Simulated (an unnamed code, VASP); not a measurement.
# How long does r²SCAN take for BeSb?

The system is a crystal of composition BeSb. A run at the r²SCAN level (4 atoms, 5×5×4 k mesh) took 4.5 s in the unnamed code, on 1 thread of an Arm Neoverse V1.

Starting cell: 4 atoms, space group P6_3/mmc, edges of 3.692, 3.692 and 5.760 Å, angles of 90°, 90° and 120°, 16.99 Å³ per atom. Relaxation of cell and atoms, run with VASP 6.6.1. Settings: plane waves to 600 eV with PAW (Be, Sb); a 6×6×3 k mesh; no spin polarisation; PBE. Result: relaxed volume 18.34 Å³/atom, no gap.

Another cell: 4 atoms, space group P6_3/mmc, edges of 4.018, 4.018 and 5.321 Å, angles of 90°, 90° and 60°, 18.60 Å³ per atom. Single point with forces and stress, computed with the unnamed code. Settings: plane waves to 500 eV with PAW; a 5×5×4 k mesh; no spin polarisation. r²SCAN took 4.5 s on 1 thread of an Arm Neoverse V1. Result: no gap, pressure −1.6 GPa.

The r²SCAN run was launched with `dft run input.yaml --threads 1 --pin off --max-ram 2560MiB --backend cpu --events-out ev --progress --plain --runs-dir out`.

Each time is the wall time of a single run on a host shared with other jobs, which makes it rough. The unnamed code was a development build of December 2026, and later builds may differ in speed. Results belong to these settings; their convergence is not shown here.
